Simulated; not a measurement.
# How long does CCSD(T) take for CH6BBrOSi?

CH6BBrOSi has 11 atoms, and is taken here as neutral and with spin multiplicity 1. A run at the CCSD(T)/def2-TZVPP level (267 basis functions) needed 5.5 min, on 4 threads of an Arm Neoverse V2.

Neighbour distances include: C–Br 2.23 Å, B–Br 2.19 Å, Si–O 1.68 Å, C–O 1.32 Å. Single points, run with an electronic-structure code. Hardware for each run: 4 threads of an Arm Neoverse V2.

| Method | Basis | Energy (hartree) | Correlation energy (hartree) | HOMO–LUMO gap (eV) | Dipole (D) | Wall time | Notes |
| --- | --- | --- | --- | --- | --- | --- | --- |
| LDA | def2-TZVPP (267 functions) | −2999.57542 | – | 4.01 | – | 1.5 s |  |
| revPBE-D4 | def2-TZVPP (267 functions) | −3005.21208 | – | 4.19 | – | 2.5 s |  |
| B97M-V | def2-TZVPP (267 functions) | −3004.96324 | – | 4.78 | – | 13 s |  |
| r²SCAN-D4 | def2-TZVPP (267 functions) | −3005.39523 | – | 4.65 | 3.53 | 6.5 s | also forces |
| CAM-B3LYP-D4 | def2-TZVPP (267 functions) | −3005.58695 | – | 8.82 | – | 5.0 s |  |
| HSE06-D4 | def2-TZVPP (267 functions) | −3004.92113 | – | 5.62 | – | 4.6 s |  |
| PBE0-D4 | def2-TZVPP (267 functions) | −3004.93150 | – | 6.40 | – | 4.3 s |  |
| B2PLYP | def2-TZVPP (267 functions) | −3004.89532 | – | – | – | 8.0 s | 17 frozen orbitals |
| MP2 | def2-QZVPP (510 functions) | −3003.67746 | −1.27605 | – | – | 32 s | 17 frozen orbitals |
| RPA@PBE | def2-TZVPP (267 functions) | −3003.76716 | −1.50312 | – | – | 6.5 s | 17 frozen orbitals |
| CCSD(T) | def2-TZVPP (267 functions) | −3003.32938 | −0.99327 | – | – | 5.5 min | 17 frozen orbitals |

At the same numerical settings on the same kind of machine, B2PLYP/def2-TZVPP took about 5.3 times as long as LDA/def2-TZVPP, RPA@PBE/def2-TZVPP about 4.3 times and CCSD(T)/def2-TZVPP about 220 times. No ratio to LDA/def2-TZVPP is drawn for r²SCAN-D4/def2-TZVPP or MP2/def2-QZVPP, since the runs differ in settings.

The CCSD(T)/def2-TZVPP run was launched with `dft run in.yaml --threads 4 --pin off --events-out ev --progress --plain --max-ram 10444MiB`.

Times are wall-clock times, each measured once on a host shared with other jobs, which makes it rough. The times of the program are those of a development build of December 2026. Unless noted, its times include a search for a lower state from other starts. Results belong to these settings; their convergence is not shown here.
